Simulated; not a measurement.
# Si2H2F2 at 6 levels of theory: results, times and hardware

Si2H2F2 has 6 atoms, and is taken here as neutral and with spin multiplicity 1. A run at the CCSD(T)/def2-TZVPP level (174 basis functions) finished in 65 s, on 2 threads of an Intel Xeon at 2.5 GHz. Every run below took under five minutes.

Neighbour distances: Si–Si 2.22 Å, Si–F 1.60 Å, Si–H 1.49 Å, F–H 0.94 Å. No bond of normal length joins HF and Si2HF, which come within 2.33 Å. Single points, run with an electronic-structure code. Settings: def2-TZVPP (174 functions). Hardware for each run: 2 threads of an Intel Xeon at 2.5 GHz.
- PBE-D4: 3.8 s; energy −779.46244 hartree
- r²SCAN-D4: 6.0 s; energy −779.79977 hartree
- B3LYP-D4: 5.5 s; energy −779.98833 hartree
- PBE0-D4: 6.0 s; energy −779.50561 hartree, HOMO–LUMO gap 2.93 eV
- ωB97M-V: 14 s; energy −779.84891 hartree
- CCSD(T) (12 frozen orbitals): 65 s; energy −778.74664 hartree, correlation energy −0.78748 hartree

On like hardware and at like settings, r²SCAN-D4 took about 1.6 times as long as PBE-D4, ωB97M-V about 3.6 times and CCSD(T) about 17 times.

The CCSD(T) run was launched with `dft run in.yaml --threads 2 --pin off --events-out ev --progress --plain --max-ram 4352MiB`.

Times are wall-clock times, each measured once on a shared host, where other jobs can slow it. The program was a development build of December 2026, and later builds may differ in speed. Unless noted, its times include a search for a lower state from other starts. Results belong to these settings; their convergence is not shown here.
